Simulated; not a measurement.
# Timings for CH11NSi3: r²SCAN and PBE0

CH11NSi3 (SMILES C[SiH2]N([SiH3])[SiH3]) has 16 atoms, and is taken here as neutral and with spin multiplicity 3, which need not be its ground state. A run at the PBE0/def2-SVPD level (200 basis functions) needed 39 s, on 2 threads of an AMD EPYC (Zen 3). Every run below took under a minute.

Neighbour distances: Si–N 1.75 to 1.76 Å, Si–C 1.87 Å, Si–H 1.49 to 1.50 Å, C–H 1.10 Å. Single point, run with an electronic-structure code. Settings: def2-SVPD (200 functions); unrestricted. PBE0 took 39 s on 2 threads of an AMD EPYC (Zen 3). Result: energy −966.98282 hartree.

Another geometry was used too. Neighbour distances: Si–N 1.74 to 1.75 Å, Si–C 1.90 Å, Si–H 1.46 to 1.47 Å, C–H 1.09 Å. Single point, run with an electronic-structure code. Settings: def2-SVP (137 functions); unrestricted; no search from other starts. r²SCAN-D4 took 5.7 s on 2 threads of an Intel Xeon at 2.7 GHz. Result: energy −967.31906 hartree.

The PBE0/def2-SVPD run was launched with `dft run input.yaml --threads 2 --pin off --max-ram 4350MiB --events-out events.jsonl --progress --plain --runs-dir runs`.

Each time is the wall time of a single run on a host shared with other jobs, which makes it rough. The program was a development build of December 2026, and later builds may differ in speed. Unless noted, its times include a search for a lower state from other starts. The results hold for the settings shown, and need not be converged.
